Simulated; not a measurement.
HfF7: results and run times by method

The system is a crystal of composition HfF7. A run at the r²SCAN level (8 atoms, 8×8×8 k mesh) took 31 s, on 1 thread of an AMD EPYC 9R45 (Zen 5). Every run below took under a minute.

Starting cell: 8 atoms, space group F222, edges of 5.917, 5.247 and 5.029 Å, angles of 70.3°, 56.6° and 53.1°, 13.03 Å³ per atom. Relaxation of cell and atoms, computed with an electronic-structure code. Settings: plane waves to 420 eV with PAW; a 4×4×4 k mesh; no spin polarisation. PBE took 48 s on 1 thread of an AMD EPYC 9R45 (Zen 5). Result: relaxed volume 14.38 Å³/atom, no gap.

Another cell: 8 atoms, space group F222, edges of 6.748, 5.989 and 4.870 Å, angles of 76.1°, 59.5° and 44.5°, 14.54 Å³ per atom. Single point with forces and stress, computed with an electronic-structure code. Settings: plane waves to 500 eV with PAW; an 8×8×8 k mesh; no spin polarisation. r²SCAN took 31 s on 1 thread of an AMD EPYC 9R45 (Zen 5). Result: no gap, pressure −3.8 GPa, largest force 0.268 eV/Å.

The r²SCAN run was launched with:
    dft run input.yaml --threads 1 --pin off --max-ram 2560MiB --backend cpu --events-out ev --progress --plain --runs-dir out

Times are wall-clock times, each measured once on a host shared with other jobs, which makes it rough. The times of the program are those of a development build of December 2026. The results hold for the settings shown, and need not be converged.
